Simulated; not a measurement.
# What PBE0 and CCSD(T) cost for AlBSnSiH2

AlBSnSiH2 (SMILES [AlH]1[BH-]2[Sn+]=[Si]12) has 6 atoms, and is taken here as neutral and with spin multiplicity 1. A run at the CCSD(T)/def2-SVP level (86 basis functions) finished in 4.2 s, on 1 thread of an Intel Xeon 6975P-C (Granite Rapids). Every run below took under ten seconds.

Neighbour distances include: Sn–Si 2.54 Å, B–Sn 2.36 Å, Al–Si 2.37 Å, B–Si 2.10 Å. Single points, run with an electronic-structure code. Settings: core potential. Each one ran with 1 thread of an Intel Xeon 6975P-C (Granite Rapids).

| Method | Basis | Energy (hartree) | Correlation energy (hartree) | HOMO–LUMO gap (eV) | Dipole (D) | Wall time | Notes |
| --- | --- | --- | --- | --- | --- | --- | --- |
| PBE0 | def2-TZVPD (197 functions) | −771.99722 | – | 3.03 | 0.55 | 7.8 s | also forces |
| MP2 | def2-TZVPP (193 functions) | −770.61796 | −0.61906 | – | – | 6.3 s | 15 frozen orbitals |
| CCSD(T) | def2-SVP (86 functions) | −770.18504 | −0.40146 | – | – | 4.2 s | 15 frozen orbitals |

No ratio to PBE0/def2-TZVPD is drawn for MP2/def2-TZVPP or CCSD(T)/def2-SVP, since the runs differ in settings.

The CCSD(T)/def2-SVP run was launched with `dft run input.yaml --threads 1 --pin off --max-ram 2610MiB --events-out events.jsonl --progress --plain --runs-dir runs`.

Each time is the wall time of a single run on a host shared with other jobs, which makes it rough. The program was a development build of December 2026, and later builds may differ in speed. Unless noted, its times include a search for a lower state from other starts. Results belong to these settings; their convergence is not shown here.
